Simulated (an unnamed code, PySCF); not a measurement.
# What r²SCAN and CCSD(T) cost for C5H11NO

C5H11NO (SMILES CCCC(=O)NC) has 18 atoms, and is taken here as neutral and with spin multiplicity 1. A run at the CCSD(T)/def2-SVP level (153 basis functions) finished in 50 s in the unnamed code, on 4 threads of an Arm Neoverse V1.

Neighbour distances include: C–O 1.22 Å, C–N 1.36 to 1.44 Å, C–C 1.52 Å, N–H 1.01 Å. Single points, run with the unnamed code. Each run used 4 threads of an Arm Neoverse V1.
- MP2 (def2-TZVPP, 371 functions; 7 frozen orbitals): 11 s; energy −326.50155 hartree, correlation energy −1.29710 hartree
- CCSD(T) (def2-SVP, 153 functions; 7 frozen orbitals): 50 s; energy −325.99635 hartree, correlation energy −1.15716 hartree

No ratio is drawn from the two times, since the runs differ in settings.

Another geometry was used too. Neighbour distances include: C–O 1.21 Å, C–N 1.36 to 1.44 Å, C–C 1.52 to 1.53 Å, N–H 1.01 Å. TDDFT calculation with polarisability, computed with PySCF 2.14.0 (with in-house routines). Settings: def2-SVPD (231 functions); density fitting; PBE0 (6 singlets and 2 triplets). Result: lowest singlet excitation 5.90 eV, HOMO–LUMO gap 7.81 eV.

Another geometry was used too. Neighbour distances include: C–O 1.21 Å, C–N 1.35 to 1.44 Å, C–C 1.52 to 1.53 Å, N–H 1.01 Å. Single point, computed with the unnamed code. Settings: def2-SVP (153 functions); no search from other starts. r²SCAN-D4 took 2.0 s on 4 threads of an Arm Neoverse V1. Result: energy −326.72153 hartree.

The CCSD(T)/def2-SVP run was launched with `dft run input.yaml --threads 4 --pin off --max-ram 8700MiB --events-out events.jsonl --progress --plain --runs-dir runs`.

Each time is the wall time of a single run on a host shared with other jobs, which makes it rough. The unnamed code was a development build of December 2026, and later builds may differ in speed. Unless noted, its times include a search for a lower state from other starts. The results hold for the settings shown, and need not be converged.
